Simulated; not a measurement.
# How long does CCSD(T) take for C2H3N?

C2H3N has 6 atoms, and is taken here with a charge of +1 and with spin multiplicity 2. A run at the CCSD(T)/def2-TZVPP level (135 basis functions) needed 22 s, on 2 threads of an Arm Neoverse V2. Every run below took under a minute.

Neighbour distances: C–N 1.50 Å, C–C 1.27 Å, N–H 1.02 Å, C–H 1.07 Å. Single points, computed with an electronic-structure code. Settings: unrestricted. Each one ran with 2 threads of an Arm Neoverse V2.

| Method | Basis | Energy (hartree) | Correlation energy (hartree) | Wall time | Notes |
| --- | --- | --- | --- | --- | --- |
| PBE-D4 | def2-TZVPP (135 functions) | −132.19830 | – | 1.2 s |  |
| r²SCAN-D4 | def2-TZVPP (135 functions) | −132.28179 | – | 2.5 s |  |
| B3LYP-D4 | def2-TZVPP (135 functions) | −132.36250 | – | 1.8 s |  |
| PBE0-D4 | def2-TZVPP (135 functions) | −132.20064 | – | 1.4 s |  |
| ωB97M-V | def2-TZVPP (135 functions) | −132.30331 | – | 4.9 s |  |
| B2PLYP | def2-TZVPP (135 functions) | −132.24452 | – | 2.4 s | 3 frozen orbitals |
| MP2 | def2-QZVPP (261 functions) | −132.06835 | −0.51183 | 6.0 s | 3 frozen orbitals |
| CCSD(T) | def2-TZVPP (135 functions) | −132.07502 | −0.52424 | 22 s | 3 frozen orbitals |

No ratio to PBE-D4/def2-TZVPP is drawn for the higher levels, because of different settings or searches for a lower state.

The CCSD(T)/def2-TZVPP run was launched with `dft run in.yaml --threads 2 --pin off --events-out ev --progress --plain --max-ram 4352MiB`.

Each time is the wall time of a single run on a shared host, where other jobs can slow it. The program was a development build of December 2026, and later builds may differ in speed. Unless noted, its times include a search for a lower state from other starts. Results belong to these settings; their convergence is not shown here.
